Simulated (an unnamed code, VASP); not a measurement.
# Be63GaC31 at 3 levels of theory: results, times and hardware

The system is a supercell of composition Be63GaC31. A run at the HSE06 level (95 atoms, 1×1×1 shifted k mesh) took 2.1 min in the unnamed code, on 8 threads of an AMD EPYC 9R45 (Zen 5).

Cell: 95 atoms, edges of 8.621 Å, angles of 90°, 6.75 Å³ per atom. Single points with forces, populations and analysis of states, computed with the unnamed code. Settings: a 1×1×1 shifted k mesh; spin-polarised; symmetry off. Each one ran with 8 threads of an AMD EPYC 9R45 (Zen 5).

| Method | Basis | Gap (eV) | Largest force (eV/Å) | Net moment (μB) | Wall time |
| --- | --- | --- | --- | --- | --- |
| r²SCAN | PAW, 500 eV | 0.84 | 0.165 | 1.00 | 54 s |
| HSE06 | PAW, 420 eV | – | 0.103 | – | 2.1 min |

No ratio is drawn from the two times, since the runs differ in settings. At one k point in this cell, the results of HSE06 may be off.

The cell is the same as above. Single point with forces, stress, populations and fields on a grid, run with VASP 6.6.1. Settings: plane waves to 520 eV with PAW (Be, C, Ga_d); a 1×1×1 shifted k mesh; spin-polarised; symmetry off; PBEsol with 1 MPI rank on an Intel Xeon Platinum 8559C (Emerald Rapids). Result: no gap, pressure 3.9 GPa, largest force 0.201 eV/Å, net moment 0.58 μB.

The HSE06 run was launched with `dft run in.yaml --threads 8 --pin off --max-ram 13300MiB --runs-dir r --events-out ev --progress --plain`.

Each time is the wall time of a single run on a shared host, where other jobs can slow it. The times of the unnamed code are those of a development build of December 2026. With spin, its times can include a search for a lower state. Gaps lie between the cell's highest filled and lowest empty level on the k mesh. The 1×1×1 mesh is coarse, and a denser one would cost more. Results belong to these settings; their convergence is not shown here.
